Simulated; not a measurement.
# How long does B3LYP take for CH5BOS?

CH5BOS has 9 atoms, and is taken here with a charge of +1 and with spin multiplicity 2. A run at the B3LYP/6-31G* level (74 basis functions) took 21 s, on 1 thread of an Arm Neoverse V1.

Neighbour distances include: B–S 1.83 Å, B–O 1.36 Å, B–C 1.56 Å, S–H 1.34 Å. Single points, run with an electronic-structure code. Settings: unrestricted. Hardware for each run: 1 thread of an Arm Neoverse V1.
- HF (3-21G, 50 functions): 1.6 s; energy −534.85494 hartree
- B3LYP (6-31G*, 74 functions): 21 s; energy −539.10182 hartree

No ratio is drawn from the two times, since the runs differ in settings.

The B3LYP/6-31G* run was launched with `dft run molecule.yaml --threads 1 --pin off --max-ram 2610MiB --events-out events.jsonl --progress --plain --runs-dir runs`.

Each time is the wall time of a single run on a shared host, where other jobs can slow it. The program was a development build of December 2026, and later builds may differ in speed. Unless noted, its times include a search for a lower state from other starts. The results hold for the settings shown, and need not be converged.
